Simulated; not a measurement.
# How long does HSE06 take for Zn32Se31Br?

The system is a supercell of composition Zn32Se31Br with a charge of +1 per cell. A run at the HSE06 level (64 atoms, 1×1×1 shifted k mesh) finished in 41 s, on one NVIDIA GB200 GPU and 8 threads of an Arm Neoverse V2. Every run below took under a minute.

Cell: 64 atoms, edges of 11.267 Å, angles of 90°, 22.35 Å³ per atom. Single points with forces, populations and analysis of states, run with an electronic-structure code. Settings: a 1×1×1 shifted k mesh; no spin polarisation; symmetry off. Each one ran with one NVIDIA GB200 GPU and 8 threads of an Arm Neoverse V2.
- r²SCAN (plane waves to 500 eV with PAW): 6.1 s; gap 3.00 eV, largest force 0.044 eV/Å
- HSE06 (plane waves to 420 eV with PAW): 41 s; gap 3.60 eV, largest force 0.035 eV/Å

No cost ratio is given, since the runs differ in settings.

The HSE06 run was launched with `dft run in.yaml --threads 8 --pin off --max-ram 118750MiB --runs-dir r --events-out ev --progress --plain --backend cuda --devices 0, --max-vram 170GiB`.

Each time is the wall time of a single run on a shared host, where other jobs can slow it. Other jobs may have used the GPU too. The times of the program are those of a development build of December 2026. Gaps lie between the cell's highest filled and lowest empty level on the k mesh. Results belong to these settings; their convergence is not shown here.
